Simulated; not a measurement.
# How long does CCSD(T) take for C3H4Cl?

C3H4Cl (SMILES CC=[C+]Cl) has 8 atoms, and is taken here with a charge of +1 and with spin multiplicity 1. A run at the CCSD(T)/def2-TZVPP level (191 basis functions) needed 59 s, on 2 threads of an Arm Neoverse V1. Every run below took under a minute.

Neighbour distances: C–Cl 1.56 Å, C–C 1.27 to 1.51 Å, C–H 1.09 to 1.10 Å. Single points, run with an electronic-structure code. Settings: def2-TZVPP (191 functions). Each one ran with 2 threads of an Arm Neoverse V1.

| Method | Energy (hartree) | Correlation energy (hartree) | HOMO–LUMO gap (eV) | Wall time | Notes |
| --- | --- | --- | --- | --- | --- |
| PBE-D4 | −576.26097 | – | – | 2.2 s |  |
| r²SCAN-D4 | −576.49570 | – | – | 4.6 s |  |
| B3LYP-D4 | −576.62318 | – | – | 2.6 s |  |
| PBE0-D4 | −576.30308 | – | 4.64 | 2.7 s |  |
| ωB97M-V | −576.51547 | – | – | 8.5 s |  |
| CCSD(T) | −575.84325 | −0.71981 | – | 59 s | 8 frozen orbitals |

On like hardware and at like settings, r²SCAN-D4 took about 2.1 times as long as PBE-D4, ωB97M-V about 3.9 times and CCSD(T) about 27 times.

The CCSD(T) run was launched with `dft run in.yaml --threads 2 --pin off --events-out ev --progress --plain --max-ram 4352MiB`.

Times are wall-clock times, each measured once on a shared host, where other jobs can slow it. The times of the program are those of a development build of December 2026. Unless noted, its times include a search for a lower state from other starts. Results belong to these settings; their convergence is not shown here.
